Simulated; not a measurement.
# Timings for C12H24Cl3MnO3: PBE, RPA@PBE and more

C12H24Cl3MnO3 has 43 atoms, and is taken here as neutral and with spin multiplicity 5, which need not be its ground state. A run at the RPA@PBE/def2-SVP level (415 basis functions) needed 9.0 s, on one NVIDIA H100 GPU and 2 threads of an AMD EPYC 7R13 (Zen 3), building on an earlier run. Every run below took under a minute.

Neighbour distances include: Mn–Cl 2.23 to 2.29 Å, Mn–O 2.07 to 2.35 Å, C–O 1.44 to 1.46 Å, C–C 1.52 to 1.55 Å. Single points, run with an electronic-structure code. Settings: unrestricted; no search from other starts. Each one ran with one NVIDIA H100 GPU and 2 threads of an AMD EPYC 7R13 (Zen 3).

| Method | Basis | Energy (hartree) | Correlation energy (hartree) | Dipole (D) | Wall time | Notes |
| --- | --- | --- | --- | --- | --- | --- |
| LDA | def2-TZVP (765 functions) | −3216.67007 | – | – | 8.0 s | density fitting; started from an earlier run |
| PBE-D4 | def2-TZVP (765 functions) | −3227.84560 | – | 4.79 | 7.5 s | density fitting; started from an earlier run; also forces |
| r²SCAN-D4 | def2-TZVP (765 functions) | −3229.00390 | – | – | 9.1 s | density fitting; started from an earlier run |
| HF | 6-31G (249 functions) | −3220.93518 | – | – | 3.3 s |  |
| B3LYP-D4 | def2-TZVP (765 functions) | −3229.63985 | – | – | 8.5 s | density fitting; started from an earlier run |
| HSE06-D4 | def2-TZVP (765 functions) | −3227.96472 | – | 4.93 | 13 s | density fitting; started from an earlier run; also forces |
| PBE0-D4 | def2-TZVP (765 functions) | −3228.03677 | – | – | 9.0 s | density fitting; started from an earlier run |
| MP2 | def2-SVP (415 functions) | −3223.28396 | −2.94360 | – | 8.0 s | 35 frozen orbitals; started from an earlier run |
| RPA@PBE | def2-SVP (415 functions) | −3224.89821 | −4.80233 | – | 9.0 s | 35 frozen orbitals; started from an earlier run |

No ratio to PBE-D4/def2-TZVP is drawn for the higher levels, because of different settings or a start from an earlier run. ⟨S²⟩ of the unrestricted determinant reaches 6.28, against 6.00 for a pure spin state.

The RPA@PBE/def2-SVP run was launched with `dft run in.yaml --threads 2 --pin off --events-out ev --progress --plain --max-ram 22528MiB --backend cuda --devices 0, --max-vram 18GiB`.

Each time is the wall time of a single run on a host shared with other jobs, which makes it rough. Other jobs may have used the GPU too. The program was a development build of December 2026, and later builds may differ in speed. The results hold for the settings shown, and need not be converged.
